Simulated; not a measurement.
# How long does r²SCAN take for GeSi2H6F2?

GeSi2H6F2 (SMILES F[SiH2][GeH]([F])[SiH3]) has 11 atoms, and is taken here as neutral and with spin multiplicity 1. A run at the r²SCAN-D4/def2-SVP level (126 basis functions) finished in 3.3 s, on 2 threads of an Intel Xeon Platinum 8259CL (Cascade Lake). Every run below took under ten seconds.

Neighbour distances include: Ge–Si 2.36 to 2.38 Å, Ge–F 1.81 Å, Si–F 1.62 Å, Ge–H 1.55 Å. Single points, run with an electronic-structure code. Hardware for each run: 2 threads of an Intel Xeon Platinum 8259CL (Cascade Lake).

| Method | Basis | Energy (hartree) | HOMO–LUMO gap (eV) | Wall time | Notes |
| --- | --- | --- | --- | --- | --- |
| r²SCAN-D4 | def2-SVP (126 functions) | −2858.60900 | 5.01 | 3.3 s | no search from other starts |
| HF | STO-3G (52 functions) | −2822.58113 | – | 0.65 s |  |

No cost ratio is given, since the runs differ in settings.

The r²SCAN-D4/def2-SVP run was launched with `dft run input.yaml --threads 2 --pin off --max-ram 6090MiB --events-out events.jsonl --progress --plain --runs-dir runs`.

Times are wall-clock times, each measured once on a shared host, where other jobs can slow it. The times of the program are those of a development build of December 2026. Unless noted, its times include a search for a lower state from other starts. The results hold for the settings shown, and need not be converged.
